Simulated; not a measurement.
# Timings for C6H12N2Ni: PBE, MP2 and more

C6H12N2Ni has 21 atoms, and is taken here as neutral and with spin multiplicity 3, which need not be its ground state. A run at the MP2/def2-SVP level (203 basis functions) took 12 s, on 4 threads of an AMD EPYC 7R13 (Zen 3), building on an earlier run. Every run below took under a minute.

Neighbour distances include: Ni–N 1.92 to 1.95 Å, Ni–C 1.97 to 2.00 Å, C–N 1.16 to 1.17 Å, C–C 1.45 Å. Single points, run with an electronic-structure code. Settings: unrestricted; no search from other starts; started from an earlier run. Each one ran with 4 threads of an AMD EPYC 7R13 (Zen 3).

| Method | Basis | Energy (hartree) | Correlation energy (hartree) | Wall time | Notes |
| --- | --- | --- | --- | --- | --- |
| PBE-D4 | def2-TZVP (365 functions) | −1853.11209 | – | 9.0 s |  |
| r²SCAN-D4 | def2-TZVP (365 functions) | −1853.56867 | – | 19 s |  |
| HF | STO-3G (70 functions) | −1829.05255 | – | 3.5 s |  |
| PBE0-D4 | def2-TZVP (365 functions) | −1853.11212 | – | 27 s |  |
| B2PLYP | def2-TZVP (365 functions) | −1853.23065 | – | 39 s | 13 frozen orbitals |
| MP2 | def2-SVP (203 functions) | −1850.93142 | −1.51964 | 12 s | 13 frozen orbitals |

No ratio to PBE-D4/def2-TZVP is drawn for the higher levels, because of different settings or a start from an earlier run. ⟨S²⟩ of the unrestricted determinant reaches 3.09, against 2.00 for a pure spin state.

The MP2/def2-SVP run was launched with `dft run in.yaml --threads 4 --pin off --events-out ev --progress --plain --max-ram 9574MiB`.

Each time is the wall time of a single run on a shared host, where other jobs can slow it. The times of the program are those of a development build of December 2026. The results hold for the settings shown, and need not be converged.
